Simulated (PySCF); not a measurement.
# How long does HSE06 take for C4H3F2?

C4H3F2 (SMILES FCc1c[c+]1F) has 9 atoms, and is taken here with a charge of +1 and with spin multiplicity 1. An NMR calculation at the HSE06/IGLO-III level (240 basis functions) took 37 s in PySCF, on 1 thread of an Arm Neoverse V1.

Neighbour distances: C–F 1.26 to 1.35 Å, C–C 1.37 to 1.44 Å, C–H 1.07 to 1.11 Å. NMR calculations, computed with PySCF 2.14.0 (with in-house routines). Settings: density fitting. Each run used 1 thread of an Arm Neoverse V1.
- CAM-B3LYP (def2-TZVPP, 228 functions): 23 s; mean C shielding 34.6 ppm, mean H shielding 24.12 ppm, HOMO–LUMO gap 10.25 eV
- HSE06 (IGLO-III, 240 functions; also field gradients): 37 s; mean C shielding 32.2 ppm, mean H shielding 24.12 ppm, HOMO–LUMO gap 6.82 eV
- PBE0 (pcSseg-1, 117 functions; also field gradients): 7.3 s; mean C shielding 34.8 ppm, mean H shielding 23.88 ppm, HOMO–LUMO gap 7.46 eV

No ratio to CAM-B3LYP/def2-TZVPP is drawn for HSE06/IGLO-III or PBE0/pcSseg-1, since the runs differ in settings.

Each time is the wall time of a single run on a shared host, where other jobs can slow it. Results belong to these settings; their convergence is not shown here.
